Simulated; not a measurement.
# The cost of calculations on CH6BS

CH6BS has 9 atoms, and is taken here with a charge of +1 and with spin multiplicity 1. A run at the CCSD(T)/def2-TZVPP level (188 basis functions) took 29 s, on 2 threads of an Arm Neoverse V2. Every run below took under a minute.

Neighbour distances include: B–S 1.73 Å, B–C 1.81 Å, S–H 1.35 Å, C–H 1.09 to 1.13 Å. Single points, run with an electronic-structure code. Settings: def2-TZVPP (188 functions). Each run used 2 threads of an Arm Neoverse V2.

| Method | Energy (hartree) | Correlation energy (hartree) | HOMO–LUMO gap (eV) | Wall time | Notes |
| --- | --- | --- | --- | --- | --- |
| PBE-D4 | −464.21321 | – | – | 1.7 s |  |
| r²SCAN-D4 | −464.41481 | – | – | 3.6 s |  |
| B3LYP-D4 | −464.51926 | – | – | 2.4 s |  |
| PBE0-D4 | −464.26068 | – | 6.74 | 2.4 s |  |
| ωB97M-V | −464.41117 | – | – | 7.0 s |  |
| CCSD(T) | −463.84943 | −0.53166 | – | 29 s | 7 frozen orbitals |

At the same numerical settings on the same kind of machine, r²SCAN-D4 took about 2.1 times as long as PBE-D4, ωB97M-V about 4.1 times and CCSD(T) about 17 times.

The CCSD(T) run was launched with `dft run in.yaml --threads 2 --pin off --events-out ev --progress --plain --max-ram 4352MiB`.

Each time is the wall time of a single run on a host shared with other jobs, which makes it rough. The program was a development build of December 2026, and later builds may differ in speed. Unless noted, its times include a search for a lower state from other starts. The results hold for the settings shown, and need not be converged.
